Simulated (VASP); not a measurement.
# Timings for BeRu: PBE, r²SCAN and more

The system is a crystal of composition BeRu. A relaxation of cell and atoms at the r²SCAN+rVV10 level (2 atoms, 12×12×7 k mesh) needed 7.2 min in VASP, with 1 MPI rank on an Intel Xeon 6975P-C (Granite Rapids). Every run below took under ten minutes.

Starting cell: 2 atoms, space group P-6m2, edges of 2.499, 2.499 and 3.796 Å, angles of 90°, 90° and 120°, 10.27 Å³ per atom. Relaxations of cell and atoms, run with VASP 6.6.1. Settings: plane waves to 600 eV with PAW (Be, Ru_pv); a 12×12×7 k mesh; no spin polarisation.

| Method | Relaxed volume (Å³/atom) | Gap (eV) | Wall time | Hardware |
| --- | --- | --- | --- | --- |
| PBE | 11.37 | none | 2.9 min | 1 MPI rank, Intel Xeon Platinum 8259CL (Cascade Lake) |
| TPSS | 11.28 | none | 5.1 min | 1 MPI rank, Intel Xeon 6975P-C (Granite Rapids) |
| r²SCAN+rVV10 | 11.19 | none | 7.2 min | 1 MPI rank, Intel Xeon 6975P-C (Granite Rapids) |

No ratio to PBE is drawn for TPSS or r²SCAN+rVV10, since the runs differ in hardware and settings. The cell relaxes to 11.19 Å³ per atom with r²SCAN+rVV10, against 11.37 with PBE.

The r²SCAN+rVV10 run was launched with `mpirun -np 1 vasp_std > vasp.out`.

Times are wall-clock times, each measured once on a shared host, where other jobs can slow it. The results hold for the settings shown, and need not be converged.
